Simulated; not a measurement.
# The cost of calculations on C4H9BBrN

C4H9BBrN (SMILES CC1CCB(Br)N1) has 16 atoms, and is taken here as neutral and with spin multiplicity 1. A run at the CCSD(T)/def2-SVP level (161 basis functions) took 59 s, on 4 threads of an Arm Neoverse V1. Every run below took under five minutes.

Neighbour distances include: B–Br 1.93 Å, C–N 1.47 Å, C–C 1.52 to 1.54 Å, B–N 1.39 Å. Single points, run with an electronic-structure code. Each run used 4 threads of an Arm Neoverse V1.

| Method | Basis | Energy (hartree) | Correlation energy (hartree) | Wall time | Notes |
| --- | --- | --- | --- | --- | --- |
| MP2 | def2-TZVPP (360 functions) | −2809.71185 | −1.26587 | 12 s | 15 frozen orbitals |
| CCSD(T) | def2-SVP (161 functions) | −2809.01439 | −1.13771 | 59 s | 15 frozen orbitals |

No cost ratio is given, since the runs differ in settings.

Another geometry was used too. Neighbour distances include: B–Br 1.89 Å, C–N 1.46 Å, C–C 1.53 to 1.54 Å, B–N 1.38 Å. Single point, computed with an electronic-structure code. Settings: def2-SVP (161 functions); no search from other starts. r²SCAN-D4 took 2.4 s on 4 threads of an Arm Neoverse V1. Result: energy −2811.06314 hartree.

The CCSD(T)/def2-SVP run was launched with `dft run input.yaml --threads 4 --pin off --max-ram 7830MiB --events-out events.jsonl --progress --plain --runs-dir runs`.

Times are wall-clock times, each measured once on a shared host, where other jobs can slow it. The program was a development build of December 2026, and later builds may differ in speed. Unless noted, its times include a search for a lower state from other starts. Results belong to these settings; their convergence is not shown here.
